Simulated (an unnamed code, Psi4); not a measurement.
# Timings for B2H5Cl: PBE, MP2 and more

B2H5Cl has 8 atoms, and is taken here as neutral and with spin multiplicity 3, which need not be its ground state. A run at the MP2/aug-cc-pVDZ level (118 basis functions) finished in 29 s in Psi4, on 1 thread of an Intel Xeon Platinum 8259CL (Cascade Lake).

Neighbour distances: B–Cl 1.78 Å, B–B 1.76 Å, B–H 1.20 to 1.34 Å. Single points, run with the unnamed code. Settings: def2-TZVP (129 functions); unrestricted; no search from other starts. Hardware for each run: 4 threads of an Arm Neoverse V1.
- PBE-D4 (started from an earlier run): energy −512.46104 hartree
- r²SCAN-D4 (started from an earlier run): energy −512.66770 hartree
- PBE0-D4: energy −512.50070 hartree

No ratio to PBE-D4 is drawn for r²SCAN-D4 or PBE0-D4, because of different settings or a start from an earlier run.

Another geometry was used too. Neighbour distances: B–Cl 1.76 Å, B–B 1.83 Å, B–H 1.17 to 1.34 Å. Single points, run with Psi4 1.11. Settings: aug-cc-pVDZ (118 functions); unrestricted.
- HF: 15 s on 1 thread of an Intel Xeon Platinum 8259CL (Cascade Lake); energy −511.53563 hartree, dipole 4.95 D
- PBE0 (also forces): 67 s on 1 thread of an AMD EPYC 9R45 (Zen 5); energy −512.47267 hartree, dipole 2.35 D
- MP2 (7 frozen orbitals): 29 s on 1 thread of an Intel Xeon Platinum 8259CL (Cascade Lake); energy −511.89246 hartree, correlation energy −0.35683 hartree

No ratio to HF is drawn for PBE0 or MP2, since the runs differ in hardware or settings.

The MP2/aug-cc-pVDZ run was launched with `python run_ase.py`.

Each time is the wall time of a single run on a host shared with other jobs, which makes it rough. The results hold for the settings shown, and need not be converged.
